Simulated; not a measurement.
# Timings for Ta35CN60: PBEsol, HSE06 and more

The system is a supercell of composition Ta35CN60 with a charge of −1 per cell. A run at the HSE06 level (96 atoms, 1×1×1 k mesh) took 3.0 min, on 8 threads of an Arm Neoverse V2, building on an earlier run. Every run below took under five minutes.

Cell: 96 atoms, edges of 11.632, 10.924 and 10.235 Å, angles of 90°, 90° and 110.8°, 12.67 Å³ per atom. Single points with forces, computed with an electronic-structure code. Settings: no spin polarisation. Hardware for each run: 8 threads of an Arm Neoverse V2.
- PBEsol (plane waves to 420 eV with PAW (an earlier set); 2×2×2 shifted mesh; started from an earlier run; also populations and analysis of states): 2.1 min; gap 1.78 eV, largest force 0.290 eV/Å
- r²SCAN (plane waves to 500 eV with PAW (an earlier set); 1×1×1 mesh): 22 s; gap 1.75 eV, largest force 0.245 eV/Å
- HSE06 (plane waves to 420 eV with PAW (an earlier set); 1×1×1 mesh; started from an earlier run; also populations and analysis of states): 3.0 min; gap 2.43 eV, largest force 0.456 eV/Å

No ratio to PBEsol is drawn for r²SCAN or HSE06, since the runs differ in settings.

The HSE06 run was launched with `dft run input.yaml --threads 8 --pin off --max-ram 19783MiB --backend cpu --events-out ev --progress --plain --runs-dir out`.

Each time is the wall time of a single run on a host shared with other jobs, which makes it rough. The times of the program are those of a development build of December 2026. Gaps lie between the cell's highest filled and lowest empty level on the k mesh. Results belong to these settings; their convergence is not shown here.
